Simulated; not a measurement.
# In31AlO47 at 3 levels of theory: results, times and hardware

The system is a supercell of composition In31AlO47. A run at the HSE06 level (79 atoms, 1×1×1 k mesh) took 15 s, on one NVIDIA H100 GPU and 4 threads of an AMD EPYC 7R13 (Zen 3). Every run below took under a minute.

Cell: 79 atoms, edges of 10.289 Å, angles of 90°, 13.79 Å³ per atom. Single points with forces, run with an electronic-structure code. Settings: no spin polarisation. Each run used one NVIDIA H100 GPU and 4 threads of an AMD EPYC 7R13 (Zen 3).
- PBE (plane waves to 420 eV with PAW (an earlier set); 1×1×1 shifted mesh): 2.3 s; gap 1.27 eV, largest force 0.117 eV/Å
- r²SCAN (plane waves to 500 eV with PAW (an earlier set); 1×1×1 mesh): 2.7 s; gap 2.60 eV, largest force 0.171 eV/Å
- HSE06 (plane waves to 420 eV with PAW (an earlier set); 1×1×1 mesh): 15 s; gap 2.80 eV, largest force 0.287 eV/Å

No ratio to PBE is drawn for r²SCAN or HSE06, since the runs differ in settings. At one k point in this cell, the results of HSE06 may be off.

Times are wall-clock times, each measured once on a shared host, where other jobs can slow it. Other jobs may have used the GPU too. The program was a development build of December 2026, and later builds may differ in speed. Gaps lie between the cell's highest filled and lowest empty level on the k mesh. Results belong to these settings; their convergence is not shown here.
